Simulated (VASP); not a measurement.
# Ni2AgS2 at 2 levels of theory: results, times and hardware

The system is a crystal of composition Ni2AgS2. A run at the r²SCAN+U level (5 atoms, 5×5×5 k mesh) took 5.5 min in VASP, with 1 MPI rank on an Intel Xeon. Every run below took under ten minutes.

Cell: 5 atoms, space group I4/mmm, edges of 3.640, 3.640 and 6.648 Å, angles of 74.1°, 74.1° and 90°, 16.25 Å³ per atom. Single points with forces, stress, populations and fields on a grid, computed with VASP 6.6.1. Settings: a 5×5×5 k mesh; spin-polarised. Each run used 1 MPI rank on an Intel Xeon.
- LDA+U (plane waves to 600 eV with PAW (Ag, Ni, S); U = 5.93 eV on Ni): 1.9 min; no gap, pressure −11.2 GPa, largest force 0.696 eV/Å, net moment 1.81 μB
- r²SCAN+U (plane waves to 660 eV with PAW (Ag, Ni, S); U = 5.93 eV on Ni): 5.5 min; no gap, pressure 3.7 GPa, largest force 0.643 eV/Å, net moment 2.23 μB

No cost ratio is given, since the runs differ in settings. The forces show that the atoms are well away from equilibrium. The time of r²SCAN+U includes a first step with PBE, which took 1.7 min.

Each step of the r²SCAN+U run was launched with `mpirun -np 1 vasp_std > vasp.out`.

Times are wall-clock times, each measured once on a host shared with other jobs, which makes it rough. The results hold for the settings shown, and need not be converged.
